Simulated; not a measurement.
What PBE and RPA@PBE cost for Hf2N2

Hf2N2 has 4 atoms, and is taken here as neutral and with spin multiplicity 5, which need not be its ground state. A run at the RPA@PBE/def2-TZVP level (142 basis functions) needed 6.0 s, on 4 threads of an Arm Neoverse V1, building on an earlier run. Every run below took under five minutes.

Neighbour distances: Hf–Hf 3.07 Å, Hf–N 1.96 Å. Single points, computed with an electronic-structure code. Settings: def2-TZVP (142 functions); unrestricted; no search from other starts; core potential; started from an earlier run. Hardware for each run: 4 threads of an Arm Neoverse V1.

Method     Energy (hartree)  Correlation energy (hartree)  Wall time  Notes
PBE-D4     −205.42152        –                             6.5 s
revPBE-D4  −205.58253        –                             7.0 s
r²SCAN-D4  −205.47789        –                             21 s
HSE06-D4   −205.32259        –                             9.0 s
PBE0-D4    −205.32820        –                             9.5 s
ωB97M-V    −205.26081        –                             74 s
RPA@PBE    −205.10974        −1.40148                      6.0 s      2 frozen orbitals

No ratio to PBE-D4 is drawn for the higher levels, because of a start from an earlier run.

The RPA@PBE run was launched with:
    dft run in.yaml --threads 4 --pin off --events-out ev --progress --plain --max-ram 3916MiB

Each time is the wall time of a single run on a shared host, where other jobs can slow it. The program was a development build of December 2026, and later builds may differ in speed. The results hold for the settings shown, and need not be converged.
